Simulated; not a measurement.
# The cost of calculations on C6H24Al3N3

C6H24Al3N3 has 36 atoms, and is taken here with a charge of −1 and with spin multiplicity 2. A run at the PBE0-D4/def2-SVP level (300 basis functions) needed 16 s, on 4 threads of an Intel Xeon 6975P-C (Granite Rapids). Every run below took under a minute.

Neighbour distances: Al–N 1.98 Å, Al–C 1.98 Å, N–H 1.03 Å, C–H 1.11 Å. Single points, run with an electronic-structure code. Settings: def2-SVP (300 functions); unrestricted; no search from other starts. Hardware for each run: 4 threads of an Intel Xeon 6975P-C (Granite Rapids).
- PBE-D4 (started from an earlier run): 8.5 s; energy −1133.40776 hartree
- PBE0-D4: 16 s; energy −1133.54729 hartree

No ratio is drawn from the two times, since the runs differ in settings. The highest filled level lies above zero in at least one run, where the extra charge is then held only by the finite basis.

The PBE0-D4 run was launched with `dft run in.yaml --threads 4 --pin off --events-out ev --progress --plain --max-ram 6963MiB`.

Each time is the wall time of a single run on a host shared with other jobs, which makes it rough. The program was a development build of December 2026, and later builds may differ in speed. Results belong to these settings; their convergence is not shown here.
